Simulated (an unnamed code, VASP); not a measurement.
# How long does HSE06 take for CdPbO3?

The system is a crystal of composition CdPbO3. A run at the HSE06 level (5 atoms, 4×4×4 k mesh) took 15 s in the unnamed code, on 4 threads of an Arm Neoverse V1.

Cell: 5 atoms, space group Pm-3m, edges of 4.172 Å, angles of 90°, 14.52 Å³ per atom. Single points, run with the unnamed code. Settings: no spin polarisation.
- PBE (plane waves to 420 eV with PAW; 4×4×4 mesh; also forces, stress and fields on a grid): 0.87 s on 4 threads of an Arm Neoverse V1; no gap, pressure 5.6 GPa
- r²SCAN (plane waves to 500 eV with PAW; 6×6×6 mesh; also bands on a path, fields on a grid and Wannier functions): 7.9 s on 2 threads of an AMD EPYC 7R13 (Zen 3); no gap
- HSE06 (plane waves to 420 eV with PAW; 4×4×4 mesh; also forces and stress): 15 s on 4 threads of an Arm Neoverse V1; no gap, pressure −1.2 GPa

No ratio to PBE is drawn for r²SCAN or HSE06, since the runs differ in hardware or settings.

Starting cell: 5 atoms, space group Pm-3m, edges of 4.175 Å, angles of 90°, 14.56 Å³ per atom. Relaxation of cell and atoms, run with VASP 6.6.1. Settings: plane waves to 660 eV with PAW (Cd, O, Pb_d); a 6×6×6 k mesh; no spin polarisation; r²SCAN+rVV10. Result: relaxed volume 14.46 Å³/atom, no gap.

The HSE06 run was launched with `dft run input.yaml --threads 4 --pin off --max-ram 4608MiB --backend cpu --events-out ev --progress --plain --runs-dir out`.

Times are wall-clock times, each measured once on a shared host, where other jobs can slow it. The times of the unnamed code are those of a development build of December 2026. The results hold for the settings shown, and need not be converged.
